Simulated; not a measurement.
# CH6AlGa at 11 levels of theory: results, times and hardware

CH6AlGa has 9 atoms, and is taken here as neutral and with spin multiplicity 1. A run at the CCSD(T)/def2-TZVPP level (205 basis functions) needed 74 s, on 2 threads of an Arm Neoverse V1.

Neighbour distances: Ga–Al 2.51 Å, Al–C 1.95 Å, Al–H 1.68 Å, C–H 1.09 Å. Single points, computed with an electronic-structure code. Each one ran with 2 threads of an Arm Neoverse V1.

| Method | Basis | Energy (hartree) | Correlation energy (hartree) | HOMO–LUMO gap (eV) | Dipole (D) | Wall time | Notes |
| --- | --- | --- | --- | --- | --- | --- | --- |
| LDA | def2-TZVPP (205 functions) | −2204.52680 | – | 4.63 | – | 1.6 s |  |
| revPBE-D4 | def2-TZVPP (205 functions) | −2208.83718 | – | 4.69 | – | 3.0 s |  |
| B97M-V | def2-TZVPP (205 functions) | −2208.60730 | – | 4.93 | – | 11 s |  |
| r²SCAN-D4 | def2-TZVPP (205 functions) | −2208.95818 | – | 5.09 | 0.79 | 6.5 s | also forces |
| HSE06-D4 | def2-TZVPP (205 functions) | −2208.59540 | – | 5.52 | – | 4.2 s |  |
| LC-ωPBE | def2-TZVPP (205 functions) | −2208.65692 | – | 10.61 | – | 3.4 s |  |
| PBE0-D4 | def2-TZVPP (205 functions) | −2208.60548 | – | 6.28 | – | 3.8 s |  |
| B2PLYP | def2-TZVPP (205 functions) | −2208.49284 | – | – | – | 6.5 s | 15 frozen orbitals |
| MP2 | def2-QZVPP (396 functions) | −2207.35714 | −0.76825 | – | – | 23 s | 15 frozen orbitals |
| RPA@PBE | def2-TZVPP (205 functions) | −2207.36234 | −0.87633 | – | – | 6.0 s | 15 frozen orbitals |
| CCSD(T) | def2-TZVPP (205 functions) | −2207.09804 | −0.55832 | – | – | 74 s | 15 frozen orbitals |

On like hardware and at like settings, B2PLYP/def2-TZVPP took about 4.1 times as long as LDA/def2-TZVPP, RPA@PBE/def2-TZVPP about 3.8 times and CCSD(T)/def2-TZVPP about 46 times. No ratio to LDA/def2-TZVPP is drawn for r²SCAN-D4/def2-TZVPP or MP2/def2-QZVPP, since the runs differ in settings.

The CCSD(T)/def2-TZVPP run was launched with `dft run in.yaml --threads 2 --pin off --events-out ev --progress --plain --max-ram 4352MiB`.

Times are wall-clock times, each measured once on a host shared with other jobs, which makes it rough. The program was a development build of December 2026, and later builds may differ in speed. Unless noted, its times include a search for a lower state from other starts. Results belong to these settings; their convergence is not shown here.
